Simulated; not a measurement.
# The cost of calculations on C3H2FMg

C3H2FMg has 7 atoms, and is taken here with a charge of −1 and with spin multiplicity 1. A run at the r²SCAN-D4/def2-SVPD level (120 basis functions) needed 0.70 s, on 2 threads of an AMD EPYC 9B45 (Zen 5).

Neighbour distances include: Mg–F 1.78 Å, Mg–C 2.10 Å, C–C 1.37 to 1.46 Å, Mg–H 1.65 Å. Single points, computed with an electronic-structure code. Hardware for each run: 2 threads of an AMD EPYC 9B45 (Zen 5).
- r²SCAN-D4 (def2-SVPD, 120 functions; no search from other starts): 0.70 s; energy −415.04356 hartree
- HF (STO-3G, 31 functions): 0.08 s; energy −408.25433 hartree

No cost ratio is given, since the runs differ in settings.

The r²SCAN-D4/def2-SVPD run was launched with `dft run input.yaml --threads 2 --pin off --max-ram 4350MiB --events-out events.jsonl --progress --plain --runs-dir runs`.

Each time is the wall time of a single run on a shared host, where other jobs can slow it. The program was a development build of December 2026, and later builds may differ in speed. Unless noted, its times include a search for a lower state from other starts. Results belong to these settings; their convergence is not shown here.
